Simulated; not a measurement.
# B64AsP63: results and run times by method

The system is a supercell of composition B64AsP63. A run at the HSE06 level (128 atoms, 1×1×1 shifted k mesh) needed 24 s, on one NVIDIA H100 GPU and 4 threads of an AMD EPYC 7R13 (Zen 3), building on an earlier run. Every run below took under a minute.

Cell: 128 atoms, edges of 12.864 Å, angles of 60°, 11.76 Å³ per atom. Single points with forces, run with an electronic-structure code. Settings: no spin polarisation. Each one ran with one NVIDIA H100 GPU and 4 threads of an AMD EPYC 7R13 (Zen 3).

| Method | Basis | k mesh | Gap (eV) | Largest force (eV/Å) | Wall time | Notes |
| --- | --- | --- | --- | --- | --- | --- |
| PBE | PAW (an earlier set), 420 eV | 2×2×2 shifted | 1.58 | 0.056 | 14 s | started from an earlier run; also populations and analysis of states |
| r²SCAN | PAW (an earlier set), 500 eV | 2×2×2 shifted | 1.77 | 0.102 | 8.3 s |  |
| HSE06 | PAW (an earlier set), 420 eV | 1×1×1 shifted | 2.38 | 0.070 | 24 s | started from an earlier run; also populations and analysis of states |

No ratio to PBE is drawn for r²SCAN or HSE06, since the runs differ in settings.

Times are wall-clock times, each measured once on a host shared with other jobs, which makes it rough. Other jobs may have used the GPU too. The times of the program are those of a development build of December 2026. Gaps lie between the cell's highest filled and lowest empty level on the k mesh. The results hold for the settings shown, and need not be converged.
